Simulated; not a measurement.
LiCu2P2 at 3 levels of theory: results, times and hardware

The system is a crystal of composition LiCu2P2. A relaxation of the atoms at the r²SCAN level (5 atoms, 14×14×14 k mesh) took 5.1 min, on 1 thread of an Arm Neoverse V1.

Starting cell: 5 atoms, space group I4/mmm, edges of 5.510 Å, angles of 138.7°, 138.7° and 59.9°, 14.43 Å³ per atom. Relaxations of the atoms, run with an electronic-structure code. Settings: a 14×14×14 k mesh; no spin polarisation.

Method  Basis        Gap (eV)  Wall time  Hardware
PBE     PAW, 420 eV  none      93 s       1 thread, Arm Neoverse V2
PBEsol  PAW, 420 eV  none      1.9 min    1 thread, Arm Neoverse V1
r²SCAN  PAW, 500 eV  none      5.1 min    1 thread, Arm Neoverse V1

No ratio to PBE is drawn for r²SCAN, since the runs differ in hardware and settings.

The r²SCAN run was launched with:
    dft run input.yaml --threads 1 --pin off --max-ram 2560MiB --backend cpu --events-out ev --progress --plain --runs-dir out

Times are wall-clock times, each measured once on a host shared with other jobs, which makes it rough. The times of the program are those of a development build of December 2026. The results hold for the settings shown, and need not be converged.
